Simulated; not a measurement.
# Timings for CH3Cl3SeZr: LDA, CCSD(T) and more

CH3Cl3SeZr has 9 atoms, and is taken here as neutral and with spin multiplicity 1. A run at the CCSD(T)/def2-SVP level (146 basis functions) took 35 s, on 4 threads of an Arm Neoverse V2. Every run below took under a minute.

Neighbour distances include: Zr–Se 2.51 Å, Zr–Cl 2.32 to 2.33 Å, Zr–C 3.06 Å, C–Se 1.97 Å. Single points, computed with an electronic-structure code. Settings: core potential. Hardware for each run: 4 threads of an Arm Neoverse V2.

| Method | Basis | Energy (hartree) | Correlation energy (hartree) | HOMO–LUMO gap (eV) | Dipole (D) | Wall time | Notes |
| --- | --- | --- | --- | --- | --- | --- | --- |
| LDA | def2-TZVPP (303 functions) | −3861.11760 | – | 2.94 | – | 2.8 s |  |
| BLYP-D4 | def2-TZVPP (303 functions) | −3869.47753 | – | 2.99 | – | 5.0 s |  |
| B97M-V | def2-TZVPP (303 functions) | −3868.70132 | – | 3.49 | – | 22 s |  |
| r²SCAN-D4 | def2-TZVPP (303 functions) | −3869.38615 | – | 3.39 | 2.03 | 12 s | also forces |
| HSE06-D4 | def2-TZVPP (303 functions) | −3868.66539 | – | 4.12 | – | 9.5 s |  |
| LC-ωPBE | def2-TZVPP (303 functions) | −3868.74685 | – | 9.57 | – | 6.0 s |  |
| PBE0-D4 | def2-TZVPP (303 functions) | −3868.68912 | – | 4.89 | – | 9.0 s |  |
| B2PLYP | def2-TZVPP (303 functions) | −3868.58994 | – | – | – | 14 s | 25 frozen orbitals |
| MP2 | def2-TZVPP (303 functions) | −3866.21465 | −1.36972 | – | – | 8.5 s | 25 frozen orbitals |
| RPA@PBE | def2-TZVPP (303 functions) | −3866.89761 | −2.14879 | – | – | 11 s | 25 frozen orbitals |
| CCSD(T) | def2-SVP (146 functions) | −3865.12083 | −1.10138 | – | – | 35 s | 25 frozen orbitals |

With matching settings and hardware, B2PLYP/def2-TZVPP took about 5.1 times as long as LDA/def2-TZVPP, MP2/def2-TZVPP about 3.1 times and RPA@PBE/def2-TZVPP about 4.0 times. No ratio to LDA/def2-TZVPP is drawn for r²SCAN-D4/def2-TZVPP or CCSD(T)/def2-SVP, since the runs differ in settings.

The CCSD(T)/def2-SVP run was launched with `dft run in.yaml --threads 4 --pin off --events-out ev --progress --plain --max-ram 11315MiB`.

Each time is the wall time of a single run on a host shared with other jobs, which makes it rough. The program was a development build of December 2026, and later builds may differ in speed. Unless noted, its times include a search for a lower state from other starts. The results hold for the settings shown, and need not be converged.
